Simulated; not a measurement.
# B63N63Br at 3 levels of theory: results, times and hardware

The system is a supercell of composition B63N63Br with a charge of −1 per cell. A run at the HSE06 level (127 atoms, 1×1×1 shifted k mesh) took 26 s, on one NVIDIA H100 GPU and 4 threads of an AMD EPYC 7R13 (Zen 3), building on an earlier run.

Cell: 127 atoms, edges of 9.953, 9.953 and 12.991 Å, angles of 90°, 90° and 120°, 8.78 Å³ per atom. Single points with forces, run with an electronic-structure code. Settings: a 1×1×1 shifted k mesh; no spin polarisation. Each one ran with one NVIDIA H100 GPU and 4 threads of an AMD EPYC 7R13 (Zen 3).

| Method | Basis | Gap (eV) | Largest force (eV/Å) | Wall time | Notes |
| --- | --- | --- | --- | --- | --- |
| PBE | PAW (an earlier set), 420 eV | 2.26 | 0.011 | 7.4 s | started from an earlier run |
| r²SCAN | PAW (an earlier set), 500 eV | 2.72 | 0.349 | 11 s |  |
| HSE06 | PAW (an earlier set), 420 eV | 3.52 | 0.479 | 26 s | started from an earlier run; also populations and analysis of states |

No ratio to PBE is drawn for r²SCAN or HSE06, since the runs differ in settings. From PBE to HSE06 the gap goes from 2.26 to 3.52 eV.

Each time is the wall time of a single run on a host shared with other jobs, which makes it rough. Other jobs may have used the GPU too. The times of the program are those of a development build of December 2026. Gaps lie between the cell's highest filled and lowest empty level on the k mesh. The 1×1×1 mesh is coarse, and a denser one would cost more. Results belong to these settings; their convergence is not shown here.
